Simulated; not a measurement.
# C3H8AlF: results and run times by method

C3H8AlF (SMILES [CH3][Al]([CH3])[CH2]F) has 13 atoms, and is taken here as neutral and with spin multiplicity 1. A run at the CCSD(T)/def2-TZVPP level (278 basis functions) finished in 3.0 min, on 4 threads of an Arm Neoverse V2. Every run below took under five minutes.

Neighbour distances: Al–C 1.95 to 1.99 Å, C–F 1.40 Å, C–H 1.09 to 1.10 Å. Single points, computed with an electronic-structure code. Each run used 4 threads of an Arm Neoverse V2.

| Method | Basis | Energy (hartree) | Correlation energy (hartree) | HOMO–LUMO gap (eV) | Dipole (D) | Wall time | Notes |
| --- | --- | --- | --- | --- | --- | --- | --- |
| LDA | def2-TZVPP (278 functions) | −458.66700 | – | 4.44 | – | 1.1 s |  |
| BLYP-D4 | def2-TZVPP (278 functions) | −461.44453 | – | 4.53 | – | 1.9 s |  |
| B97M-V | def2-TZVPP (278 functions) | −461.41160 | – | 5.09 | – | 8.5 s |  |
| r²SCAN-D4 | def2-TZVPP (278 functions) | −461.35982 | – | 5.17 | 1.86 | 4.1 s | also forces |
| CAM-B3LYP-D4 | def2-TZVPP (278 functions) | −461.42271 | – | 9.06 | – | 3.0 s |  |
| HSE06-D4 | def2-TZVPP (278 functions) | −461.13059 | – | 5.96 | – | 2.8 s |  |
| PBE0-D4 | def2-TZVPP (278 functions) | −461.14882 | – | 6.73 | – | 2.6 s |  |
| B2PLYP | def2-TZVPP (278 functions) | −461.21607 | – | – | – | 4.6 s | 9 frozen orbitals |
| MP2 | def2-QZVPP (538 functions) | −460.65047 | −0.92219 | – | – | 21 s | 9 frozen orbitals |
| RPA@PBE | def2-TZVPP (278 functions) | −461.08587 | −1.42805 | – | – | 5.5 s | 9 frozen orbitals |
| CCSD(T) | def2-TZVPP (278 functions) | −460.64905 | −0.93810 | – | – | 3.0 min | 9 frozen orbitals |

At the same numerical settings on the same kind of machine, B2PLYP/def2-TZVPP took about 4.0 times as long as LDA/def2-TZVPP, RPA@PBE/def2-TZVPP about 4.8 times and CCSD(T)/def2-TZVPP about 150 times. No ratio to LDA/def2-TZVPP is drawn for r²SCAN-D4/def2-TZVPP or MP2/def2-QZVPP, since the runs differ in settings.

The CCSD(T)/def2-TZVPP run was launched with `dft run in.yaml --threads 4 --pin off --events-out ev --progress --plain --max-ram 10444MiB`.

Each time is the wall time of a single run on a shared host, where other jobs can slow it. The program was a development build of December 2026, and later builds may differ in speed. Unless noted, its times include a search for a lower state from other starts. Results belong to these settings; their convergence is not shown here.
